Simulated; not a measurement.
Ga31GeN32: results and run times by method

The system is a supercell of composition Ga31GeN32. A run at the HSE06 level (64 atoms, 1×1×1 shifted k mesh) finished in 52 s, on one NVIDIA GB300 GPU and 8 threads of an Arm Neoverse V2. Every run below took under a minute.

Cell: 64 atoms, edges of 8.996 Å, angles of 90°, 11.38 Å³ per atom. Single point with forces, populations and analysis of states, run with an electronic-structure code. Settings: plane waves to 420 eV with PAW; a 1×1×1 shifted k mesh; spin-polarised; symmetry off. HSE06 took 52 s on one NVIDIA GB300 GPU and 8 threads of an Arm Neoverse V2. Result: gap 0.36 eV, largest force 0.155 eV/Å, net moment 1.00 μB.

At one k point in this cell, the results of HSE06 may be off.

Starting cell: 64 atoms, edges of 8.996 Å, angles of 90°, 11.38 Å³ per atom. Its atoms' positions may differ from those above. Relaxation of the atoms, run with an electronic-structure code. Further output: populations. Settings: plane waves to 420 eV with PAW; a 1×1×1 shifted k mesh; spin-polarised; symmetry off. PBEsol took 6.8 s on one NVIDIA GB300 GPU and 8 threads of an Arm Neoverse V2. Result: gap 0.04 eV, net moment 0.74 μB.

The HSE06 run was launched with:
    dft run in.yaml --threads 8 --pin off --max-ram 118750MiB --runs-dir r --events-out ev --progress --plain --backend cuda --devices 0,

Each time is the wall time of a single run on a shared host, where other jobs can slow it. Other jobs may have used the GPU too. The program was a development build of December 2026, and later builds may differ in speed. With spin, its times can include a search for a lower state. Gaps lie between the cell's highest filled and lowest empty level on the k mesh. The 1×1×1 mesh is coarse, and a denser one would cost more. The results hold for the settings shown, and need not be converged.
